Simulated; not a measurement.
# The cost of calculations on AlSi2H5O

AlSi2H5O has 9 atoms, and is taken here with a charge of +1 and with spin multiplicity 2. A run at the r²SCAN-D4/def2-SVP level (93 basis functions) took 4.2 s, on 2 threads of an Intel Xeon at 2.7 GHz.

Neighbour distances include: Si–Si 2.24 Å, Al–O 1.70 Å, Si–H 1.48 to 1.53 Å, Al–H 1.52 to 1.53 Å. No bond of normal length joins AlH3O and Si2H2, which come within 2.34 Å. Single points, computed with an electronic-structure code. Settings: unrestricted. Each one ran with 2 threads of an Intel Xeon at 2.7 GHz.
- r²SCAN-D4 (def2-SVP, 93 functions; no search from other starts): 4.2 s; energy −898.85995 hartree
- HF (STO-3G, 37 functions): 1.2 s; energy −886.73294 hartree

No ratio is drawn from the two times, since the runs differ in settings.

The r²SCAN-D4/def2-SVP run was launched with `dft run input.yaml --threads 2 --pin off --max-ram 4350MiB --events-out events.jsonl --progress --plain --runs-dir runs`.

Each time is the wall time of a single run on a shared host, where other jobs can slow it. The times of the program are those of a development build of December 2026. Unless noted, its times include a search for a lower state from other starts. The results hold for the settings shown, and need not be converged.
